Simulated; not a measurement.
# How long does HSE06 take for BeB63P64?

The system is a supercell of composition BeB63P64 with a charge of +1 per cell. A run at the HSE06 level (128 atoms, 1×1×1 shifted k mesh) needed 77 s, on one NVIDIA H100 GPU and 4 threads of an AMD EPYC 7R13 (Zen 3), building on an earlier run. Every run below took under five minutes.

Cell: 128 atoms, edges of 12.864 Å, angles of 60°, 11.76 Å³ per atom. Single points with forces, run with an electronic-structure code. Settings: spin-polarised; total moment held. Each one ran with one NVIDIA H100 GPU and 4 threads of an AMD EPYC 7R13 (Zen 3).
- PBE (plane waves to 420 eV with PAW (an earlier set); 2×2×2 shifted mesh; started from an earlier run; also populations, field gradients and analysis of states): 29 s; no gap, largest force 0.322 eV/Å, net moment 2.00 μB
- r²SCAN (plane waves to 500 eV with PAW (an earlier set); 2×2×2 shifted mesh): 12 s; no gap, largest force 0.362 eV/Å, net moment 2.00 μB
- HSE06 (plane waves to 420 eV with PAW (an earlier set); 1×1×1 shifted mesh; started from an earlier run; also populations, field gradients and analysis of states): 77 s; largest force 0.150 eV/Å

No ratio to PBE is drawn for r²SCAN or HSE06, since the runs differ in settings. At one k point in this cell, the results of HSE06 may be off.

Each time is the wall time of a single run on a shared host, where other jobs can slow it. Other jobs may have used the GPU too. The times of the program are those of a development build of December 2026. With spin, its times can include a search for a lower state. Results belong to these settings; their convergence is not shown here.
